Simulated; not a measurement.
# How long does PBE0 take for Mg4H3?

Mg4H3 has 7 atoms, and is taken here with a charge of +1 and with spin multiplicity 1. A run at the PBE0-D4/def2-TZVP level (146 basis functions) finished in 1.8 s, on 4 threads of an Arm Neoverse V2, building on an earlier run. Every run below took under ten seconds.

Neighbour distances: Mg–Mg 3.10 to 3.13 Å, Mg–H 1.71 to 1.86 Å. Single points, run with an electronic-structure code. Settings: def2-TZVP (146 functions); no search from other starts; started from an earlier run. Each one ran with 4 threads of an Arm Neoverse V2.

| Method | Energy (hartree) | HOMO–LUMO gap (eV) | Wall time |
| --- | --- | --- | --- |
| PBE-D4 | −801.33010 | 0.91 | 1.4 s |
| r²SCAN-D4 | −801.70501 | 1.00 | 3.0 s |
| PBE0-D4 | −801.39917 | 2.11 | 1.8 s |

No ratio to PBE-D4 is drawn for r²SCAN-D4 or PBE0-D4, because of a start from an earlier run.

The PBE0-D4 run was launched with `dft run in.yaml --threads 4 --pin off --events-out ev --progress --plain --max-ram 3916MiB`.

Each time is the wall time of a single run on a host shared with other jobs, which makes it rough. The times of the program are those of a development build of December 2026. The results hold for the settings shown, and need not be converged.
